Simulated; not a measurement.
# How long does PBE0 take for Ca10H4O12?

Ca10H4O12 has 26 atoms, and is taken here with a charge of +1 and with spin multiplicity 2. A run at the PBE0-D4/def2-TZVP level (756 basis functions) needed 54 s, on one NVIDIA H100 GPU and 2 threads of an AMD EPYC 7R13 (Zen 3).

Neighbour distances: Ca–Ca 3.16 to 3.59 Å, Ca–O 2.11 to 2.89 Å, O–H 0.97 Å. Single points, run with an electronic-structure code. Settings: def2-TZVP (756 functions); unrestricted; no search from other starts; density fitting. Each run used one NVIDIA H100 GPU and 2 threads of an AMD EPYC 7R13 (Zen 3).

| Method | Energy (hartree) | Wall time | Notes |
| --- | --- | --- | --- |
| PBE-D4 | −7679.62614 | 19 s | started from an earlier run |
| revPBE-D4 | −7681.43043 | 15 s | started from an earlier run |
| PBE0-D4 | −7679.98231 | 54 s |  |

No ratio to PBE-D4 is drawn for PBE0-D4, since the runs differ in settings.

The PBE0-D4 run was launched with `dft run in.yaml --threads 2 --pin off --events-out ev --progress --plain --max-ram 32768MiB --backend cuda --devices 0, --max-vram 18GiB`.

Times are wall-clock times, each measured once on a host shared with other jobs, which makes it rough. Other jobs may have used the GPU too. The times of the program are those of a development build of December 2026. Results belong to these settings; their convergence is not shown here.
